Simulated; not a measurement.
# CuAsH3 at 11 levels of theory: results, times and hardware

CuAsH3 has 5 atoms, and is taken here with a charge of +1 and with spin multiplicity 1. A run at the CCSD(T)/def2-TZVPPD level (172 basis functions) took 28 s, on 4 threads of an Arm Neoverse V1.

Neighbour distances: Cu–As 2.45 Å, As–H 1.56 Å. Single points, computed with an electronic-structure code. Each one ran with 4 threads of an Arm Neoverse V1.

| Method | Basis | Energy (hartree) | Correlation energy (hartree) | HOMO–LUMO gap (eV) | Wall time | Notes |
| --- | --- | --- | --- | --- | --- | --- |
| PBE-D4 | def2-TZVPPD (172 functions) | −3877.34099 | – | – | 1.4 s |  |
| revPBE-D4 | def2-TZVPPD (172 functions) | −3877.65810 | – | – | 1.5 s |  |
| B97M-V | def2-TZVPPD (172 functions) | −3877.16902 | – | – | 5.5 s |  |
| r²SCAN-D4 | def2-TZVPPD (172 functions) | −3877.89703 | – | – | 2.7 s |  |
| HF | STO-3G (39 functions) | −3831.06627 | – | – | 1.3 s |  |
| B3LYP-D4 | def2-TZVPPD (172 functions) | −3878.02234 | – | – | 2.1 s |  |
| HSE06-D4 | def2-TZVPPD (172 functions) | −3877.40690 | – | – | 2.0 s |  |
| PBE0-D4 | def2-TZVPPD (172 functions) | −3877.40832 | – | 6.18 | 1.8 s |  |
| B2PLYP | def2-TZVPPD (172 functions) | −3877.26887 | – | – | 5.5 s | 18 frozen orbitals |
| MP2 | def2-QZVPPD (294 functions) | −3875.80071 | −1.07892 | – | 12 s | 18 frozen orbitals |
| CCSD(T) | def2-TZVPPD (172 functions) | −3875.38859 | −0.75209 | – | 28 s | 18 frozen orbitals |

With matching settings and hardware, PBE0-D4/def2-TZVPPD took about 1.2 times as long as PBE-D4/def2-TZVPPD, B2PLYP/def2-TZVPPD about 3.8 times and CCSD(T)/def2-TZVPPD about 19 times. No ratio to PBE-D4/def2-TZVPPD is drawn for MP2/def2-QZVPPD, since the runs differ in settings.

The CCSD(T)/def2-TZVPPD run was launched with `dft run in.yaml --threads 4 --pin off --events-out ev --progress --plain --max-ram 9574MiB`.

Times are wall-clock times, each measured once on a shared host, where other jobs can slow it. The times of the program are those of a development build of December 2026. Unless noted, its times include a search for a lower state from other starts. Results belong to these settings; their convergence is not shown here.
